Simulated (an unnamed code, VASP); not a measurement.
# Timings for IrAsS: r²SCAN

The system is a crystal of composition IrAsS. A relaxation of cell and atoms at the r²SCAN+rVV10 level (12 atoms, 4×4×4 k mesh) took 73 s in the unnamed code, on 4 threads of an Arm Neoverse V1.

Starting cell: 12 atoms, space group P2_13, edges of 5.774 Å, angles of 90°, 16.04 Å³ per atom. Relaxation of cell and atoms, computed with the unnamed code. Further output: fields on a grid. Settings: plane waves to 500 eV with PAW; a 4×4×4 k mesh; no spin polarisation. r²SCAN+rVV10 took 73 s on 4 threads of an Arm Neoverse V1. Result: relaxed volume 16.21 Å³/atom, gap 1.96 eV.

The cell is the same as at the start above. Single point with forces, stress and fields on a grid, computed with VASP 6.6.1. Settings: plane waves to 500 eV with PAW (As, Ir, S); a 4×4×4 k mesh; no spin polarisation; PBEsol. Result: gap 1.58 eV, pressure 0.6 GPa, largest force 0.023 eV/Å.

The r²SCAN+rVV10 run was launched with `dft run input.yaml --threads 4 --pin off --max-ram 4608MiB --backend cpu --events-out ev --progress --plain --runs-dir out`.

Each time is the wall time of a single run on a host shared with other jobs, which makes it rough. The times of the unnamed code are those of a development build of December 2026. Gaps are read on the k mesh, which can miss the band edges. The results hold for the settings shown, and need not be converged.
